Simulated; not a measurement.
# How long does r²SCAN take for CH8NSi2?

CH8NSi2 has 12 atoms, and is taken here with a charge of +1 and with spin multiplicity 1. A run at the r²SCAN-D4/def2-SVP level (104 basis functions) took 2.0 s, on 2 threads of an Arm Neoverse V1.

Neighbour distances include: Si–N 1.63 Å, Si–C 1.84 Å, Si–H 1.45 to 1.46 Å, N–H 1.01 Å. No bond of normal length joins CH5Si and SiNH3, which come within 1.68 Å. Single points, computed with an electronic-structure code. Each run used 2 threads of an Arm Neoverse V1.

| Method | Basis | Energy (hartree) | Wall time | Notes |
| --- | --- | --- | --- | --- |
| r²SCAN-D4 | def2-SVP (104 functions) | −675.93574 | 2.0 s | no search from other starts |
| HF | STO-3G (36 functions) | −666.70742 | 0.14 s |  |

No cost ratio is given, since the runs differ in settings.

The r²SCAN-D4/def2-SVP run was launched with `dft run input.yaml --threads 2 --pin off --max-ram 4350MiB --events-out events.jsonl --progress --plain --runs-dir runs`.

Each time is the wall time of a single run on a shared host, where other jobs can slow it. The times of the program are those of a development build of December 2026. Unless noted, its times include a search for a lower state from other starts. The results hold for the settings shown, and need not be converged.
